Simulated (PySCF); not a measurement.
# The cost of calculations on C3H6NO

C3H6NO (SMILES CN=C(C)[O-]) has 11 atoms, and is taken here with a charge of −1 and with spin multiplicity 1. A run at the ωB97X-D3(BJ)/ma-def2-TZVP level (211 basis functions) finished in 8.7 s in PySCF, on 1 thread of an Arm Neoverse V1. Every run below took under ten seconds.

Neighbour distances: C–O 1.26 Å, C–N 1.32 to 1.43 Å, C–C 1.53 Å, C–H 1.10 to 1.11 Å. Single points, computed with PySCF 2.14.0 (with in-house routines). Settings: density fitting. Each run used 1 thread of an Arm Neoverse V1.
- M06-2X (def2-SVPD, 151 functions): 7.7 s; energy −247.64709 hartree, HOMO–LUMO gap 7.02 eV
- ωB97X-D3(BJ) (ma-def2-TZVP, 211 functions): 8.7 s; energy −248.12206 hartree, HOMO–LUMO gap 7.37 eV

No cost ratio is given, since the runs differ in settings.

Each time is the wall time of a single run on a shared host, where other jobs can slow it. Results belong to these settings; their convergence is not shown here.
